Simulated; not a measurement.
# What r²SCAN and CCSD(T) cost for C4H8OSi

C4H8OSi (SMILES C#C[Si](C)(C)O) has 14 atoms, and is taken here as neutral and with spin multiplicity 1. A run at the CCSD(T)/def2-SVP level (128 basis functions) finished in 22 s, on 2 threads of an Intel Xeon Platinum 8259CL (Cascade Lake).

Neighbour distances include: Si–O 1.69 Å, Si–C 1.84 to 1.88 Å, C–C 1.23 Å, O–H 0.97 Å. Single points, computed with an electronic-structure code. Each one ran with 2 threads of an Intel Xeon Platinum 8259CL (Cascade Lake).

| Method | Basis | Energy (hartree) | Correlation energy (hartree) | Wall time | Notes |
| --- | --- | --- | --- | --- | --- |
| MP2 | def2-TZVPP (309 functions) | −521.07426 | −1.01968 | 14 s | 10 frozen orbitals |
| CCSD(T) | def2-SVP (128 functions) | −520.58193 | −0.90704 | 22 s | 10 frozen orbitals |

No ratio is drawn from the two times, since the runs differ in settings.

Another geometry was used too. Neighbour distances include: Si–O 1.64 Å, Si–C 1.85 to 1.90 Å, C–C 1.20 Å, O–H 0.95 Å. Single point, computed with an electronic-structure code. Settings: def2-SVP (128 functions); no search from other starts. r²SCAN-D4 took 2.5 s on 2 threads of an Intel Xeon Platinum 8259CL (Cascade Lake). Result: energy −521.53452 hartree, HOMO–LUMO gap 6.53 eV.

The CCSD(T)/def2-SVP run was launched with `dft run input.yaml --threads 2 --pin off --max-ram 5220MiB --events-out events.jsonl --progress --plain --runs-dir runs`.

Each time is the wall time of a single run on a shared host, where other jobs can slow it. The times of the program are those of a development build of December 2026. Unless noted, its times include a search for a lower state from other starts. The results hold for the settings shown, and need not be converged.
